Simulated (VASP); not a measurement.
# How long does r²SCAN take for ScCr?

The system is a crystal of composition ScCr. A run at the r²SCAN level (2 atoms, 12×12×10 k mesh) took 7.4 min in VASP, with 1 MPI rank on an AMD EPYC (Zen 5).

Cell: 2 atoms, space group P-6m2, edges of 3.279, 3.279 and 3.203 Å, angles of 90°, 90° and 60°, 14.91 Å³ per atom. Single points with forces and stress, run with VASP 6.6.1. Settings: no spin polarisation.
- PBE (plane waves to 500 eV with PAW (Cr_pv, Sc_sv); 6×6×6 mesh): 17 s with 1 MPI rank on an Intel Xeon Platinum 8481C (Sapphire Rapids); no gap, pressure 22.3 GPa
- RPBE (plane waves to 500 eV with PAW (Cr_pv, Sc_sv); 6×6×6 mesh): 16 s with 1 MPI rank on an Intel Xeon Platinum 8481C (Sapphire Rapids); no gap, pressure 26.0 GPa
- r²SCAN (plane waves to 550 eV with PAW (Cr_pv, Sc_sv); 12×12×10 mesh): 7.4 min with 1 MPI rank on an AMD EPYC (Zen 5); no gap, pressure 21.1 GPa

No ratio to PBE is drawn for r²SCAN, since the runs differ in hardware and settings. The time of r²SCAN includes a first step with PBE, which took 93 s.

Each step of the r²SCAN run was launched with `mpirun -np 1 vasp_std > vasp.out`.

Times are wall-clock times, each measured once on a shared host, where other jobs can slow it. Results belong to these settings; their convergence is not shown here.
